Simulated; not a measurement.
CaZnSe2: results and run times by method

The system is a crystal of composition CaZnSe2. A run at the HSE06 level (4 atoms, 4×4×4 k mesh) took 43 s, on 4 threads of an Arm Neoverse N1. Every run below took under a minute.

Cell: 4 atoms, space group R-3m, edges of 6.883 Å, angles of 33.7°, 22.31 Å³ per atom. Single points with forces and stress, run with an electronic-structure code. Settings: plane waves to 420 eV with PAW; no spin polarisation. Each run used 4 threads of an Arm Neoverse N1.

Method  k mesh  Gap (eV)  Pressure (GPa)  Largest force (eV/Å)  Wall time  Notes
PBEsol  6×6×6   1.50      −1.8            0.092                 2.9 s
HSE06   4×4×4   2.52      0.4             0.004                 43 s       also fields on a grid

No cost ratio is given, since the runs differ in settings.

The HSE06 run was launched with:
    dft run input.yaml --threads 4 --pin off --max-ram 3686MiB --backend cpu --events-out ev --progress --plain --runs-dir out

Times are wall-clock times, each measured once on a shared host, where other jobs can slow it. The program was a development build of December 2026, and later builds may differ in speed. Gaps are read on the k mesh, which can miss the band edges. The results hold for the settings shown, and need not be converged.
